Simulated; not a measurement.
# What PBE and CCSD(T) cost for BNH3S

BNH3S has 6 atoms, and is taken here as neutral and with spin multiplicity 2. A run at the CCSD(T)/def2-TZVPP level (146 basis functions) needed 45 s, on 2 threads of an Arm Neoverse V2.

Neighbour distances: B–S 2.03 Å, B–N 1.33 Å, S–H 1.35 Å, B–H 1.19 Å. Single points, computed with an electronic-structure code. Settings: def2-TZVPP (146 functions); unrestricted. Each run used 2 threads of an Arm Neoverse V2.

| Method | Energy (hartree) | Correlation energy (hartree) | Wall time | Notes |
| --- | --- | --- | --- | --- |
| PBE-D4 | −479.27098 | – | 1.9 s |  |
| r²SCAN-D4 | −479.47349 | – | 4.7 s |  |
| B3LYP-D4 | −479.57871 | – | 2.6 s |  |
| PBE0-D4 | −479.30701 | – | 2.7 s |  |
| ωB97M-V | −479.48542 | – | 9.0 s |  |
| CCSD(T) | −478.89456 | −0.51994 | 45 s | 7 frozen orbitals |

No ratio to PBE-D4 is drawn for the higher levels, because of different settings or searches for a lower state.

The CCSD(T) run was launched with `dft run in.yaml --threads 2 --pin off --events-out ev --progress --plain --max-ram 4352MiB`.

Times are wall-clock times, each measured once on a shared host, where other jobs can slow it. The program was a development build of December 2026, and later builds may differ in speed. Unless noted, its times include a search for a lower state from other starts. Results belong to these settings; their convergence is not shown here.
